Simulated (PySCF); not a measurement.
# What PW91 and PBE0 cost for C4H4F2O3

C4H4F2O3 (SMILES O=COC(C=O)C(F)F) has 13 atoms, and is taken here as neutral and with spin multiplicity 1. A TDDFT calculation at the PBE0/def2-SVPD level (227 basis functions) needed 39 s in PySCF, on 1 thread of an Arm Neoverse V2. Every run below took under a minute.

Neighbour distances: C–F 1.35 Å, C–O 1.19 to 1.42 Å, C–C 1.53 Å, C–H 1.10 Å. TDDFT calculations with polarisability, run with PySCF 2.14.0 (with in-house routines). Settings: def2-SVPD (227 functions); density fitting. Each one ran with 1 thread of an Arm Neoverse V2.
- PW91 (3 singlets and 2 triplets; Tamm–Dancoff): 40 s; lowest singlet excitation 4.21 eV, HOMO–LUMO gap 3.97 eV
- PBE0 (6 singlets and 2 triplets): 39 s; lowest singlet excitation 4.39 eV, HOMO–LUMO gap 6.76 eV

No ratio is drawn from the two times, since the runs differ in settings.

Times are wall-clock times, each measured once on a host shared with other jobs, which makes it rough. The results hold for the settings shown, and need not be converged.
